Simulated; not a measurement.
# What PBE and r²SCAN cost for Cu3Al8

The system is a slab of composition Cu3Al8. A run at the r²SCAN level (11 atoms, 13×13×1 k mesh) took 3.6 min, on 1 thread of an Arm Neoverse V2.

Cell: 11 atoms, edges of 4.055, 4.055 and 26.587 Å, angles of 90°, 90° and 60°. Single points with forces and stress, computed with an electronic-structure code. Settings: no spin polarisation. Hardware for each run: 1 thread of an Arm Neoverse V2.
- PBE (plane waves to 420 eV with PAW; 9×9×1 mesh; also fields on a grid): 60 s; no gap, largest force 0.273 eV/Å
- r²SCAN (plane waves to 500 eV with PAW; 13×13×1 mesh): 3.6 min; no gap, largest force 0.319 eV/Å

No ratio is drawn from the two times, since the runs differ in settings.

The starting cell is the same as above. Relaxation of the atoms, computed with an electronic-structure code. Further output: fields on a grid. Settings: plane waves to 500 eV with PAW; a 9×9×1 k mesh; no spin polarisation. r²SCAN took 9.2 min on 1 thread of an Arm Neoverse V2. Result: no gap.

The r²SCAN (single point) run was launched with `dft run input.yaml --threads 1 --pin off --max-ram 2560MiB --backend cpu --events-out ev --progress --plain --runs-dir out`.

Each time is the wall time of a single run on a host shared with other jobs, which makes it rough. The program was a development build of December 2026, and later builds may differ in speed. Results belong to these settings; their convergence is not shown here.
